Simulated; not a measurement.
# Timings for ZnGa2Se4: PBEsol and r²SCAN

The system is a crystal of composition ZnGa2Se4. A relaxation of cell and atoms at the r²SCAN+rVV10 level (7 atoms, 4×4×4 k mesh) finished in 43 s, on 4 threads of an Arm Neoverse V2.

Starting cell: 7 atoms, space group P-42m, edges of 5.426, 5.426 and 5.558 Å, angles of 90°, 23.38 Å³ per atom. Relaxation of cell and atoms, run with an electronic-structure code. Settings: plane waves to 500 eV with PAW; a 4×4×4 k mesh; no spin polarisation. r²SCAN+rVV10 took 43 s on 4 threads of an Arm Neoverse V2. Result: relaxed volume 23.57 Å³/atom, gap 1.72 eV.

Starting cell: 7 atoms, space group P-42m, edges of 5.476, 5.476 and 5.649 Å, angles of 90°, 24.20 Å³ per atom. Relaxation of cell and atoms, run with an electronic-structure code. Settings: plane waves to 420 eV with PAW; a 4×4×4 k mesh; no spin polarisation. PBEsol took 16 s on 4 threads of an Arm Neoverse V2. Result: relaxed volume 23.38 Å³/atom, gap 1.21 eV.

The r²SCAN+rVV10 run was launched with `dft run input.yaml --threads 4 --pin off --max-ram 4608MiB --backend cpu --events-out ev --progress --plain --runs-dir out`.

Times are wall-clock times, each measured once on a shared host, where other jobs can slow it. The times of the program are those of a development build of December 2026. Gaps are read on the k mesh, which can miss the band edges. Results belong to these settings; their convergence is not shown here.
